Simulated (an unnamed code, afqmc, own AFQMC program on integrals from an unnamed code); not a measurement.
# The cost of calculations on Ge3SiH10

Ge3SiH10 has 14 atoms, and is taken here as neutral and with spin multiplicity 1. A run at the CCSD(T)/def2-QZVPP level (637 basis functions) finished in 40 s in the unnamed code, on one NVIDIA H100 GPU and 2 threads of an AMD EPYC 7R13 (Zen 3).

Neighbour distances: Ge–Si 2.39 Å, Ge–H 1.54 Å, Si–H 1.50 Å. Single points, computed with the unnamed code.

| Method | Basis | Energy (hartree) | Correlation energy (hartree) | Wall time | Hardware | Notes |
| --- | --- | --- | --- | --- | --- | --- |
| PBE | def2-TZVP (241 functions) | −6525.40251 | – | 8.0 s | 2 threads, AMD EPYC 7R13 (Zen 3) | unrestricted |
| r²SCAN | def2-TZVP (241 functions) | −6526.46623 | – | 17 s | 2 threads, AMD EPYC 7R13 (Zen 3) | unrestricted |
| HF | def2-TZVP (241 functions) | −6520.86174 | – | 1.4 s | 1 × NVIDIA H100 + 2 threads, AMD EPYC 7R13 (Zen 3) | unrestricted |
| B3LYP | def2-TZVP (241 functions) | −6526.69227 | – | 16 s | 2 threads, AMD EPYC 7R13 (Zen 3) | unrestricted |
| PBE0 | def2-TZVP (241 functions) | −6525.60831 | – | 19 s | 2 threads, AMD EPYC 7R13 (Zen 3) | unrestricted |
| ωB97M-V | def2-TZVP (241 functions) | −6526.11236 | – | 39 s | 2 threads, AMD EPYC 7R13 (Zen 3) | unrestricted |
| B2PLYP | def2-TZVP (241 functions) | −6525.13126 | – | 17 s | 2 threads, AMD EPYC 7R13 (Zen 3) | 47 frozen orbitals; unrestricted |
| CCSD(T) | def2-TZVPP (326 functions) | −6521.46689 | −0.60345 | 2.5 s | 1 × NVIDIA H100 + 2 threads, AMD EPYC 7R13 (Zen 3) | 47 frozen orbitals |
| CCSD(T) | def2-QZVPP (637 functions) | −6521.63006 | −0.63163 | 40 s | 1 × NVIDIA H100 + 2 threads, AMD EPYC 7R13 (Zen 3) | 47 frozen orbitals |

No ratio to PBE/def2-TZVP is drawn for the higher levels, because of different hardware or settings or searches for a lower state.

The geometry is the same as above. Single point, run with afqmc (an in-house AFQMC program). Settings: def2-TZVP (241 functions); 26 correlated electrons; integrals made beforehand. AFQMC/CISD (phaseless, with the CISD trial state; statistical error 0.44 millihartree) result: energy −6521.44297 hartree.

Neighbour distances at the start: Ge–Si 2.25 to 2.31 Å, Ge–H 1.45 to 1.61 Å, Si–H 1.46 Å. Geometry optimisation, run with the unnamed code. Settings: def2-SVP (164 functions). PBE0 took 5.5 s on one NVIDIA H100 GPU and 2 threads of an AMD EPYC 7R13 (Zen 3). Result: energy −6524.72284 hartree, dipole 0.09 D.

The CCSD(T)/def2-QZVPP run was launched with `dft run in.yaml --threads 2 --pin off --events-out ev --progress --plain --max-ram 34560MiB --backend cuda --devices 0, --max-vram 37GiB`.

Times are wall-clock times, each measured once on a shared host, where other jobs can slow it. Other jobs may have used the GPU too. The unnamed code was a development build of December 2026, and later builds may differ in speed. Unless noted, its times include a search for a lower state from other starts. The results hold for the settings shown, and need not be converged.
